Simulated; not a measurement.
How long does r²SCAN take for B2PNH?

B2PNH (SMILES B=B[N+]#P) has 5 atoms, and is taken here with a charge of +1 and with spin multiplicity 1. A run at the r²SCAN-D4/def2-SVP level (65 basis functions) finished in 11 s, on 1 thread of an Arm Neoverse V2. Every run below took under a minute.

Neighbour distances: P–N 1.52 Å, B–N 1.32 Å, B–B 1.51 Å, B–H 1.15 Å. Single points, run with an electronic-structure code. Each one ran with 1 thread of an Arm Neoverse V2.

Method     Basis                    Energy (hartree)  Wall time  Notes
r²SCAN-D4  def2-SVP (65 functions)  −445.71854        11 s       no search from other starts
HF         STO-3G (25 functions)    −439.66326        0.30 s

No cost ratio is given, since the runs differ in settings.

The r²SCAN-D4/def2-SVP run was launched with:
    dft run input.yaml --threads 1 --pin off --max-ram 2610MiB --events-out events.jsonl --progress --plain --runs-dir runs

Each time is the wall time of a single run on a host shared with other jobs, which makes it rough. The program was a development build of December 2026, and later builds may differ in speed. Unless noted, its times include a search for a lower state from other starts. The results hold for the settings shown, and need not be converged.
